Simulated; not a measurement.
# How long does CCSD(T) take for C3H8FSi?

C3H8FSi (SMILES CC[Si+](C)F) has 13 atoms, and is taken here with a charge of +1 and with spin multiplicity 1. A run at the CCSD(T)/def2-SVP level (114 basis functions) finished in 13 s, on 2 threads of an Arm Neoverse V1.

Neighbour distances: Si–F 1.59 Å, Si–C 1.81 to 1.82 Å, C–C 1.54 Å, C–H 1.10 to 1.11 Å. Single points, computed with an electronic-structure code. Each run used 2 threads of an Arm Neoverse V1.

| Method | Basis | Energy (hartree) | Correlation energy (hartree) | HOMO–LUMO gap (eV) | Wall time | Notes |
| --- | --- | --- | --- | --- | --- | --- |
| PBE0 | def2-SVPD (171 functions) | −507.64449 | – | 6.82 | 5.7 s | also forces |
| MP2 | def2-TZVPP (278 functions) | −507.41915 | −0.87288 | – | 7.5 s | 9 frozen orbitals |
| CCSD(T) | def2-SVP (114 functions) | −506.94543 | −0.76914 | – | 13 s | 9 frozen orbitals |

No ratio to PBE0/def2-SVPD is drawn for MP2/def2-TZVPP or CCSD(T)/def2-SVP, since the runs differ in settings.

Another geometry was used too. Neighbour distances: Si–F 1.59 Å, Si–C 1.87 to 1.88 Å, C–C 1.54 Å, C–H 1.09 to 1.10 Å. Single point, run with an electronic-structure code. Settings: def2-SVP (114 functions); no search from other starts. r²SCAN-D4 took 2.3 s on 2 threads of an Arm Neoverse V1. Result: energy −507.84151 hartree.

The CCSD(T)/def2-SVP run was launched with `dft run input.yaml --threads 2 --pin off --max-ram 4350MiB --events-out events.jsonl --progress --plain --runs-dir runs`.

Each time is the wall time of a single run on a host shared with other jobs, which makes it rough. The times of the program are those of a development build of December 2026. Unless noted, its times include a search for a lower state from other starts. Results belong to these settings; their convergence is not shown here.
